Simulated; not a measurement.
# Timings for GeSiH2: PBE, full CI and more

GeSiH2 has 4 atoms, and is taken here as neutral and with spin multiplicity 3, which need not be its ground state. A run at the full CI/STO-3G level (29 basis functions) took 1.5 s, on 1 thread of an Arm Neoverse V1.

Neighbour distances: Ge–Si 2.33 Å, Ge–H 1.55 Å. Single points, run with an electronic-structure code. Each one ran with 1 thread of an Arm Neoverse V1.

| Method | Basis | Energy (hartree) | Correlation energy (hartree) | Wall time | Notes |
| --- | --- | --- | --- | --- | --- |
| PBE | cc-pVDZ (55 functions) | −2367.09486 | – | 7.0 s | unrestricted |
| r²SCAN | cc-pVDZ (55 functions) | −2367.52011 | – | 8.5 s | unrestricted |
| HF | cc-pVDZ (55 functions) | −2365.34737 | – | 2.1 s | unrestricted |
| B3LYP | cc-pVDZ (55 functions) | −2367.62663 | – | 2.6 s | unrestricted |
| PBE0 | cc-pVDZ (55 functions) | −2367.17669 | – | 2.8 s | unrestricted |
| ωB97M-V | cc-pVDZ (55 functions) | −2367.41479 | – | 12 s | unrestricted |
| B2PLYP | cc-pVDZ (55 functions) | −2367.00976 | – | 3.4 s | 19 frozen orbitals; unrestricted |
| RPA@PBE | cc-pVDZ (55 functions) | −2365.62933 | −0.31072 | 12 s | 19 frozen orbitals; unrestricted |
| CCSD(T) | cc-pVDZ (55 functions) | −2365.53529 | −0.18793 | 4.9 s | 19 frozen orbitals; unrestricted |
| CCSDT(Q) | cc-pVDZ (55 functions) | −2365.53708 | −0.18971 | 20 s | 19 frozen orbitals; unrestricted |
| full CI | STO-3G (29 functions) | −2338.46303 | – | 1.5 s | 19 frozen orbitals; restricted open-shell |

No ratio to PBE/cc-pVDZ is drawn for the higher levels, because of different settings or searches for a lower state. CCSDT(Q)/cc-pVDZ lies 1.79 millihartree below CCSD(T)/cc-pVDZ.

The full CI/STO-3G run was launched with `dft run in.yaml --threads 1 --pin off --events-out ev --progress --plain --max-ram 2393MiB`.

Times are wall-clock times, each measured once on a host shared with other jobs, which makes it rough. The program was a development build of December 2026, and later builds may differ in speed. Unless noted, its times include a search for a lower state from other starts. The results hold for the settings shown, and need not be converged.
